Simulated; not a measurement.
# How long does MP2 take for CH4HfI4O?

CH4HfI4O has 11 atoms, and is taken here as neutral and with spin multiplicity 1. A run at the MP2/def2-QZVPP level (625 basis functions) took 12 s, on one NVIDIA H100 GPU and 2 threads of an AMD EPYC 7R13 (Zen 3). Every run below took under five minutes.

Neighbour distances include: Hf–I 2.70 to 2.76 Å, Hf–O 2.31 Å, C–O 1.43 Å, O–H 0.97 Å. Single points, computed with an electronic-structure code. Settings: core potential. Each one ran with one NVIDIA H100 GPU and 2 threads of an AMD EPYC 7R13 (Zen 3).

| Method | Basis | Energy (hartree) | Dipole (D) | Wall time | Notes |
| --- | --- | --- | --- | --- | --- |
| LDA | def2-TZVPP | −1352.25827 | 4.75 | 9.8 s | also forces |
| PBE-D4 | def2-TZVPP | −1354.78915 | 4.74 | 8.2 s | also forces |
| B97M-V | def2-TZVPP | −1354.86501 | 4.85 | 8.7 s | also forces |
| r²SCAN-D4 | def2-TZVPP | −1355.37749 | 4.99 | 8.1 s | also forces |
| B3LYP-D4 | def2-TZVPP | −1355.36338 | 5.01 | 11 s | also forces |
| PBE0-D4 | def2-TZVPP | −1354.86868 | 4.99 | 10 s | also forces |
| ωB97M-V | def2-TZVPP | −1354.74821 | 5.21 | 11 s | also forces |
| PBE-QIDH | def2-TZVPP | −1354.16294 | – | 13 s |  |
| MP2 | def2-QZVPP (625 functions) | −1353.06615 | – | 12 s |  |
| CCSD(T) | def2-TZVPP | −1352.24708 | – | 93 s |  |

No ratio to PBE-D4/def2-TZVPP is drawn for the higher levels, because of different settings or a GPU on a shared host. A busy host probably lengthened several of these runs.

Times are wall-clock times, each measured once on a shared host, where other jobs can slow it. Other jobs may have used the GPU too. The program was a development build of December 2026, and later builds may differ in speed. Unless noted, its times include a search for a lower state from other starts. The results hold for the settings shown, and need not be converged.
